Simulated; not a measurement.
TbH12O6 at 5 levels of theory: results, times and hardware

TbH12O6 has 19 atoms, and is taken here with a charge of +3 and with spin multiplicity 7, which need not be its ground state. A run at the RPA@PBE/def2-SVP level (222 basis functions) took 86 s, on 4 threads of an Intel Xeon at 2.5 GHz, building on an earlier run. Every run below took under five minutes.

Neighbour distances: Tb–O 2.33 Å, O–H 0.98 Å. Single points, run with an electronic-structure code. Settings: unrestricted; no search from other starts; core potential; started from an earlier run. Each run used 4 threads of an Intel Xeon at 2.5 GHz.

Method     Basis                      Energy (hartree)  Correlation energy (hartree)  Wall time  Notes
PBE-D4     def2-SVP (222 functions)   −1280.53836       –                             40 s
r²SCAN-D4  def2-TZVP (351 functions)  −1281.13139       –                             4.0 min    also forces
PBE0-D4    def2-SVP (222 functions)   −1280.41654       –                             70 s
MP2        def2-SVP (222 functions)   −1278.31868       −2.05719                      1.9 min    10 frozen orbitals
RPA@PBE    def2-SVP (222 functions)   −1279.09743       −2.95658                      86 s       10 frozen orbitals

No ratio to PBE-D4/def2-SVP is drawn for the higher levels, because of different settings or a start from an earlier run.

The RPA@PBE/def2-SVP run was launched with:
    dft run in.yaml --threads 4 --pin off --events-out ev --progress --plain --max-ram 6963MiB

Times are wall-clock times, each measured once on a host shared with other jobs, which makes it rough. The times of the program are those of a development build of December 2026. The results hold for the settings shown, and need not be converged.
